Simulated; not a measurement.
The cost of calculations on CHCl2SiSn

CHCl2SiSn (SMILES Cl[SiH]=[C]=[Sn][Cl]) has 6 atoms, and is taken here as neutral and with spin multiplicity 2. A run at the r²SCAN-D4/def2-SVP level (99 basis functions) took 5.7 s, on 2 threads of an Arm Neoverse V2.

Neighbour distances include: Sn–Cl 2.39 Å, Sn–C 2.17 Å, Si–Cl 2.03 Å, Si–C 1.75 Å. Single points, computed with an electronic-structure code. Settings: unrestricted. Each one ran with 2 threads of an Arm Neoverse V2.

Method     Basis                    Energy (hartree)  Wall time  Notes
r²SCAN-D4  def2-SVP (99 functions)  −1462.44838       5.7 s      no search from other starts; core potential
HF         STO-3G (60 functions)    −7196.03835       7.8 s

No cost ratio is given, since the runs differ in settings. ⟨S²⟩ of the unrestricted determinant reaches 1.58, against 0.75 for a pure spin state.

The r²SCAN-D4/def2-SVP run was launched with:
    dft run input.yaml --threads 2 --pin off --max-ram 4350MiB --events-out events.jsonl --progress --plain --runs-dir runs

Times are wall-clock times, each measured once on a shared host, where other jobs can slow it. The program was a development build of December 2026, and later builds may differ in speed. Unless noted, its times include a search for a lower state from other starts. Results belong to these settings; their convergence is not shown here.
